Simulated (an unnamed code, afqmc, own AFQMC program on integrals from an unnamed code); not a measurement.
GeNH3: results and run times by method

GeNH3 has 5 atoms, and is taken here with a charge of +1 and with spin multiplicity 4, which need not be its ground state. A run at the CCSD(T)/def2-QZVPP level (236 basis functions) took 14 s in the unnamed code, on one NVIDIA H100 GPU and 1 thread of an AMD EPYC 7R13 (Zen 3).

Neighbour distances: Ge–N 1.85 Å, Ge–H 1.56 Å, N–H 1.01 Å. Single points, computed with the unnamed code. Settings: unrestricted.

Method    Basis                       Energy (hartree)  Correlation energy (hartree)  Wall time  Hardware                                           Notes
LDA       cc-pVDZ (56 functions)      −2129.41145       –                             1.4 s      1 thread, Arm Neoverse V1
PBE       cc-pVDZ (56 functions)      −2132.67918       –                             2.5 s      1 thread, Arm Neoverse V1
r²SCAN    cc-pVDZ (56 functions)      −2133.03130       –                             4.4 s      1 thread, Arm Neoverse V1
HF        cc-pVDZ (56 functions)      −2131.15628       –                             2.1 s      1 thread, Arm Neoverse V1
B3LYP     cc-pVDZ (56 functions)      −2133.11281       –                             2.6 s      1 thread, Arm Neoverse V1
PBE0      cc-pVDZ (56 functions)      −2132.74494       –                             2.5 s      1 thread, Arm Neoverse V1
ωB97M-V   cc-pVDZ (56 functions)      −2132.92345       –                             10 s       1 thread, Arm Neoverse V1
B2PLYP    cc-pVDZ (56 functions)      −2132.59503       –                             3.9 s      1 thread, Arm Neoverse V1                          15 frozen orbitals
MP2       cc-pVDZ (56 functions)      −2131.36148       −0.20520                      2.3 s      1 thread, Arm Neoverse V1                          10 frozen orbitals; also forces
RPA@PBE   cc-pVDZ (56 functions)      −2131.48820       −0.35980                      3.4 s      1 thread, Arm Neoverse V1                          15 frozen orbitals
CCSD(T)   cc-pVDZ (56 functions)      −2131.37996       −0.22368                      3.2 s      1 thread, Arm Neoverse V1                          15 frozen orbitals
CCSD(T)   def2-QZVPP (236 functions)  −2131.54713       −0.28979                      14 s       1 × NVIDIA H100 + 1 thread, AMD EPYC 7R13 (Zen 3)  15 frozen orbitals
CCSDT(Q)  cc-pVDZ (56 functions)      −2131.38102       −0.22474                      33 s       1 thread, Arm Neoverse V1                          15 frozen orbitals

No ratio to PBE/cc-pVDZ is drawn for the higher levels, because of different hardware or settings or searches for a lower state. CCSDT(Q)/cc-pVDZ lies 1.06 millihartree below CCSD(T)/cc-pVDZ.

The geometry is the same as above. Single point, run with afqmc (an in-house AFQMC program). Settings: cc-pVDZ (56 functions); unrestricted; 11 correlated electrons; integrals made beforehand. AFQMC/HF (phaseless, with the HF trial state; statistical error 1.03 millihartree) result: energy −2131.37981 hartree.

The CCSD(T)/def2-QZVPP run was launched with:
    dft run in.yaml --threads 1 --pin off --events-out ev --progress --plain --max-ram 16896MiB --backend cuda --devices 0, --max-vram 18GiB

Each time is the wall time of a single run on a host shared with other jobs, which makes it rough. Other jobs may have used the GPU too. The unnamed code was a development build of December 2026, and later builds may differ in speed. Unless noted, its times include a search for a lower state from other starts. The results hold for the settings shown, and need not be converged.
